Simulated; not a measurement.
TiTe2: results and run times by method

TiTe2 has 3 atoms, and is taken here as neutral and with spin multiplicity 1. A run at the CCSD(T)/def2-TZVPP level (164 basis functions) finished in 1.7 min, on 4 threads of an Arm Neoverse V2, building on an earlier run. Every run below took under five minutes.

Neighbour distances: Te–Te 2.74 Å, Ti–Te 2.58 Å. Single points, run with an electronic-structure code. Settings: no search from other starts; core potential; started from an earlier run. Each run used 4 threads of an Arm Neoverse V2.

Method     Basis                       Energy (hartree)  Correlation energy (hartree)  HOMO–LUMO gap (eV)  Dipole (D)  Wall time  Notes
LDA        def2-TZVP (145 functions)   −1382.71991       –                             –                   –           2.2 s
PBE-D4     def2-TZVP (145 functions)   −1385.29004       –                             –                   3.30        3.9 s      also forces
B97M-V     def2-TZVP (145 functions)   −1385.26263       –                             0.14                –           9.0 s
r²SCAN-D4  def2-TZVP (145 functions)   −1385.68473       –                             0.12                –           9.5 s
PBE0-D4    def2-TZVP (145 functions)   −1385.32725       –                             2.09                –           6.5 s
CCSD(T)    def2-TZVPP (164 functions)  −1383.71721       −1.28929                      –                   –           1.7 min    13 frozen orbitals

No ratio to PBE-D4/def2-TZVP is drawn for the higher levels, since the runs differ in settings. The T1 diagnostic reaches 0.068, so coupled cluster is less dependable here than usual.

The CCSD(T)/def2-TZVPP run was launched with:
    dft run in.yaml --threads 4 --pin off --events-out ev --progress --plain --max-ram 3916MiB

Each time is the wall time of a single run on a shared host, where other jobs can slow it. The times of the program are those of a development build of December 2026. Results belong to these settings; their convergence is not shown here.
